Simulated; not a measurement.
The cost of calculations on NaSiNH3

NaSiNH3 has 6 atoms, and is taken here with a charge of −1 and with spin multiplicity 1. A run at the B3LYP-D4/def2-TZVPPD level (171 basis functions) took 7.0 s, on 2 threads of an Intel Xeon Platinum 8259CL (Cascade Lake). Every run below took under a minute.

Neighbour distances: Si–N 1.69 Å, Na–N 2.23 Å, Si–H 1.52 to 1.53 Å, N–H 1.02 Å. Single points, run with an electronic-structure code. Settings: def2-TZVPPD (171 functions). Each run used 2 threads of an Intel Xeon Platinum 8259CL (Cascade Lake).

Method     Energy (hartree)  HOMO–LUMO gap (eV)  Wall time
PBE-D4     −508.04063        –                   5.0 s
r²SCAN-D4  −508.27374        –                   8.5 s
B3LYP-D4   −508.41097        –                   7.0 s
PBE0-D4    −508.06867        0.87                6.5 s
ωB97M-V    −508.27648        –                   12 s

With matching settings and hardware, r²SCAN-D4 took about 1.7 times as long as PBE-D4, and ωB97M-V about 2.4 times. The highest filled level lies above zero in at least one run, where the extra charge is then held only by the finite basis.

The B3LYP-D4 run was launched with:
    dft run in.yaml --threads 2 --pin off --events-out ev --progress --plain --max-ram 4352MiB

Times are wall-clock times, each measured once on a host shared with other jobs, which makes it rough. The program was a development build of December 2026, and later builds may differ in speed. Unless noted, its times include a search for a lower state from other starts. The results hold for the settings shown, and need not be converged.
